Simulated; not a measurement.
# Si2AsH7S: results and run times by method

Si2AsH7S (SMILES [SiH3][SiH](S)[AsH2]) has 11 atoms, and is taken here as neutral and with spin multiplicity 1. A run at the CCSD(T)/def2-TZVPP level (272 basis functions) took 2.1 min, on 4 threads of an Intel Xeon at 2.6 GHz. Every run below took under five minutes.

Neighbour distances include: Si–As 2.37 Å, Si–S 2.14 Å, Si–Si 2.33 Å, As–H 1.52 Å. Single points, computed with an electronic-structure code. Each one ran with 4 threads of an Intel Xeon at 2.6 GHz.

| Method | Basis | Energy (hartree) | Correlation energy (hartree) | HOMO–LUMO gap (eV) | Dipole (D) | Wall time | Notes |
| --- | --- | --- | --- | --- | --- | --- | --- |
| PBE-D4 | def2-TZVPP (272 functions) | −3216.51851 | – | 4.76 | 0.77 | 2.7 s | also forces |
| r²SCAN-D4 | def2-TZVPP (272 functions) | −3217.23826 | – | 5.26 | 0.78 | 4.6 s | also forces |
| PBE0-D4 | def2-TZVPP (272 functions) | −3216.67838 | – | 6.64 | – | 3.8 s |  |
| ωB97M-V | def2-TZVPP (272 functions) | −3217.11291 | – | 10.37 | 0.77 | 12 s | also forces |
| ωB97X-V | def2-TZVPP (272 functions) | −3216.96824 | – | 10.80 | – | 9.0 s |  |
| B2PLYP | def2-TZVPP (272 functions) | −3216.57337 | – | – | – | 6.0 s | 24 frozen orbitals |
| MP2 | def2-QZVPP (509 functions) | −3214.83566 | −1.02406 | – | – | 24 s | 24 frozen orbitals |
| CCSD(T) | def2-TZVPP (272 functions) | −3214.53931 | −0.80193 | – | – | 2.1 min | 24 frozen orbitals |

With matching settings and hardware, r²SCAN-D4/def2-TZVPP took about 1.7 times as long as PBE-D4/def2-TZVPP, and ωB97M-V/def2-TZVPP about 4.5 times. No ratio to PBE-D4/def2-TZVPP is drawn for the other higher levels, since the runs differ in settings.

The CCSD(T)/def2-TZVPP run was launched with `dft run in.yaml --threads 4 --pin off --events-out ev --progress --plain --max-ram 10444MiB`.

Times are wall-clock times, each measured once on a shared host, where other jobs can slow it. The program was a development build of December 2026, and later builds may differ in speed. Unless noted, its times include a search for a lower state from other starts. Results belong to these settings; their convergence is not shown here.
